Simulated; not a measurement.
# MoH4O5: results and run times by method

MoH4O5 has 10 atoms, and is taken here with a charge of +1 and with spin multiplicity 2. A run at the PBE0/def2-SVPD level (181 basis functions) took 36 s, on 2 threads of an AMD EPYC 7R43 (Zen 3). Every run below took under a minute.

Neighbour distances: Mo–O 1.66 to 1.92 Å, O–H 0.96 Å. Single points, run with an electronic-structure code. Settings: restricted open-shell. Each run used 4 threads of an AMD EPYC 9R45 (Zen 5).
- PBEsol (ANO-RCC-VTZP, 274 functions): 21 s; energy −4422.97695 hartree
- HF (def2-SVPD, 181 functions; core potential; also forces): 6.0 s; energy −443.54843 hartree

No ratio is drawn from the two times, since the runs differ in settings.

Another geometry was used too. Neighbour distances: Mo–O 1.66 to 1.92 Å, O–H 0.96 to 0.97 Å. Single point, computed with an electronic-structure code. Settings: def2-SVPD (181 functions); unrestricted; core potential. PBE0 took 36 s on 2 threads of an AMD EPYC 7R43 (Zen 3). Result: energy −445.80530 hartree.

The PBE0/def2-SVPD run was launched with `dft run input.yaml --threads 2 --pin off --max-ram 5220MiB --events-out events.jsonl --progress --plain --runs-dir runs`.

Times are wall-clock times, each measured once on a shared host, where other jobs can slow it. The times of the program are those of a development build of December 2026. Unless noted, its times include a search for a lower state from other starts. The results hold for the settings shown, and need not be converged.
